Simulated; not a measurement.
# LiBI at 2 levels of theory: results, times and hardware

LiBI (SMILES [Li][B]I) has 3 atoms, and is taken here as neutral and with spin multiplicity 2. A geometry optimisation at the PBE0-D4/def2-TZVP level (95 basis functions) took 4.9 min, on 1 thread of an Arm Neoverse V1. Every run below took under ten minutes.

Neighbour distances at the start: B–I 2.13 Å, Li–B 2.05 Å. Geometry optimisations, run with an electronic-structure code. Settings: def2-TZVP (95 functions); unrestricted; core potential.
- HF: 26 s on 1 thread of an Arm Neoverse V2; energy −328.74184 hartree, dipole 7.75 D
- PBE0-D4: 4.9 min on 1 thread of an Arm Neoverse V1; energy −329.97033 hartree, dipole 6.43 D

No cost ratio is given, since the runs differ in hardware.

The PBE0-D4 run was launched with `dft run input.yaml --threads 1 --pin off --max-ram 2560MiB --backend cpu --events-out ev --progress --plain --runs-dir out`.

Times are wall-clock times, each measured once on a host shared with other jobs, which makes it rough. The program was a development build of December 2026, and later builds may differ in speed. Unless noted, its times include a search for a lower state from other starts. Results belong to these settings; their convergence is not shown here.
